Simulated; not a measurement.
# BSiNH5Cl at 12 levels of theory: results, times and hardware

BSiNH5Cl has 9 atoms, and is taken here as neutral and with spin multiplicity 1. A run at the CCSD(T)/def2-TZVPP level (216 basis functions) took 13 s, on 4 threads of an Intel Xeon 6975P-C (Granite Rapids). Every run below took under a minute.

Neighbour distances include: B–Cl 1.78 Å, B–Si 2.02 Å, B–N 1.38 Å, Si–H 1.49 Å. The geometry need not be a minimum. Single points, run with an electronic-structure code. Hardware for each run: 4 threads of an Intel Xeon 6975P-C (Granite Rapids).

| Method | Basis | Energy (hartree) | Correlation energy (hartree) | HOMO–LUMO gap (eV) | Wall time | Notes |
| --- | --- | --- | --- | --- | --- | --- |
| BLYP-D4 | def2-TZVPP (216 functions) | −832.40792 | – | – | 0.75 s |  |
| PBE-D4 | def2-TZVPP (216 functions) | −831.99005 | – | – | 0.75 s |  |
| B97M-V | def2-TZVPP (216 functions) | −832.24671 | – | – | 2.5 s |  |
| r²SCAN-D4 | def2-TZVPP (216 functions) | −832.33229 | – | – | 1.2 s |  |
| HF | STO-3G (33 functions) | −821.29755 | – | – | 0.10 s |  |
| B3LYP-D4 | def2-TZVPP (216 functions) | −832.49453 | – | – | 1.0 s |  |
| PBE0-D4 | def2-TZVPP (216 functions) | −832.06772 | – | 7.41 | 1.0 s |  |
| ωB97M-V | def2-TZVPP (216 functions) | −832.35047 | – | – | 2.5 s |  |
| B2PLYP | def2-TZVPP (216 functions) | −832.11419 | – | – | 1.8 s | 12 frozen orbitals |
| MP2 | def2-QZVPP (404 functions) | −831.32170 | −0.67996 | – | 6.5 s | 12 frozen orbitals |
| RPA@PBE | def2-TZVPP (216 functions) | −831.65350 | −1.08604 | – | 1.6 s | 12 frozen orbitals |
| CCSD(T) | def2-TZVPP (216 functions) | −831.32412 | −0.70779 | – | 13 s | 12 frozen orbitals |

At the same numerical settings on the same kind of machine, B2PLYP/def2-TZVPP took about 0.71 times as long as B97M-V/def2-TZVPP, RPA@PBE/def2-TZVPP about 0.67 times and CCSD(T)/def2-TZVPP about 5.3 times. A ratio under one can come from fewer iterations or a quieter host. No ratio to B97M-V/def2-TZVPP is drawn for MP2/def2-QZVPP, since the runs differ in settings.

The CCSD(T)/def2-TZVPP run was launched with `dft run in.yaml --threads 4 --pin off --events-out ev --progress --plain --max-ram 9574MiB`.

Each time is the wall time of a single run on a shared host, where other jobs can slow it. The program was a development build of December 2026, and later builds may differ in speed. Unless noted, its times include a search for a lower state from other starts. The results hold for the settings shown, and need not be converged.
